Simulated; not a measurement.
# GaNH3SeF2: results and run times by method

GaNH3SeF2 (SMILES [NH3+][Se][Ga]([F])[F]) has 8 atoms, and is taken here with a charge of +1 and with spin multiplicity 3, which need not be its ground state. A run at the PBE0/def2-TZVPD level (255 basis functions) needed 25 s, on 2 threads of an Arm Neoverse V1.

Neighbour distances: Ga–Se 2.35 Å, N–Se 1.97 Å, Ga–F 1.71 to 1.77 Å, N–H 1.03 to 1.05 Å. Single point, computed with an electronic-structure code. Settings: def2-TZVPD (255 functions); unrestricted. PBE0 took 25 s on 2 threads of an Arm Neoverse V1. Result: energy −4581.71078 hartree.

Neighbour distances: Ga–Se 2.35 Å, N–Se 1.97 Å, Ga–F 1.71 to 1.77 Å, N–H 1.03 to 1.05 Å. Single point, computed with an electronic-structure code. Settings: def2-SVP (121 functions); unrestricted; no search from other starts. r²SCAN-D4 took 6.0 s on 2 threads of an Arm Neoverse V1. Result: energy −4581.51469 hartree.

The PBE0/def2-TZVPD run was launched with `dft run input.yaml --threads 2 --pin off --max-ram 4350MiB --events-out events.jsonl --progress --plain --runs-dir runs`.

Each time is the wall time of a single run on a host shared with other jobs, which makes it rough. The times of the program are those of a development build of December 2026. Unless noted, its times include a search for a lower state from other starts. The results hold for the settings shown, and need not be converged.
